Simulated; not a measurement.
C5H4BF3S at 2 levels of theory: results, times and hardware

C5H4BF3S (SMILES FC(F)(F)C1=CBC(S)=C1) has 14 atoms, and is taken here as neutral and with spin multiplicity 1. A run at the r²SCAN-D4/def2-SVP level (164 basis functions) needed 8.4 s, on 2 threads of an Arm Neoverse N1. Every run below took under ten seconds.

Neighbour distances include: C–S 1.74 Å, C–F 1.34 to 1.35 Å, C–C 1.35 to 1.50 Å, B–C 1.56 to 1.59 Å. Single points, computed with an electronic-structure code. Each run used 2 threads of an Arm Neoverse N1.

Method     Basis                     Energy (hartree)  HOMO–LUMO gap (eV)  Wall time  Notes
r²SCAN-D4  def2-SVP (164 functions)  −914.67058        1.22                8.4 s      no search from other starts
HF         STO-3G (58 functions)     −900.96039        –                   1.0 s

No cost ratio is given, since the runs differ in settings.

The r²SCAN-D4/def2-SVP run was launched with:
    dft run input.yaml --threads 2 --pin off --max-ram 5220MiB --events-out events.jsonl --progress --plain --runs-dir runs

Times are wall-clock times, each measured once on a shared host, where other jobs can slow it. The program was a development build of December 2026, and later builds may differ in speed. Unless noted, its times include a search for a lower state from other starts. The results hold for the settings shown, and need not be converged.
